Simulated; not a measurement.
# How long does CCSD(T) take for CH2FOSi?

CH2FOSi (SMILES F[Si-]1CO1) has 6 atoms, and is taken here with a charge of −1 and with spin multiplicity 1. A run at the CCSD(T)/def2-SVPD level (106 basis functions) finished in 7.5 s, on 2 threads of an Arm Neoverse V1. Every run below took under ten seconds.

Neighbour distances include: Si–F 1.74 Å, Si–O 1.78 Å, Si–C 1.91 Å, C–O 1.45 Å. Single points, computed with an electronic-structure code. Hardware for each run: 2 threads of an Arm Neoverse V1.
- PBE0 (def2-TZVPD, 178 functions; also forces): 3.6 s; energy −503.70271 hartree, HOMO–LUMO gap 5.05 eV
- MP2 (def2-TZVPPD, 199 functions; 8 frozen orbitals): 3.3 s; energy −503.19805 hartree, correlation energy −0.78921 hartree
- CCSD(T) (def2-SVPD, 106 functions; 8 frozen orbitals): 7.5 s; energy −502.74227 hartree, correlation energy −0.68741 hartree

No ratio to PBE0/def2-TZVPD is drawn for MP2/def2-TZVPPD or CCSD(T)/def2-SVPD, since the runs differ in settings.

Another geometry was used too. Neighbour distances include: Si–F 1.75 Å, Si–O 1.72 Å, Si–C 1.87 Å, C–O 1.44 Å. Single point, run with an electronic-structure code. Settings: def2-SVPD (106 functions); no search from other starts. r²SCAN-D4 took 1.5 s on 2 threads of an Arm Neoverse V1. Result: energy −503.56992 hartree.

The CCSD(T)/def2-SVPD run was launched with `dft run input.yaml --threads 2 --pin off --max-ram 4350MiB --events-out events.jsonl --progress --plain --runs-dir runs`.

Each time is the wall time of a single run on a host shared with other jobs, which makes it rough. The program was a development build of December 2026, and later builds may differ in speed. Unless noted, its times include a search for a lower state from other starts. Results belong to these settings; their convergence is not shown here.
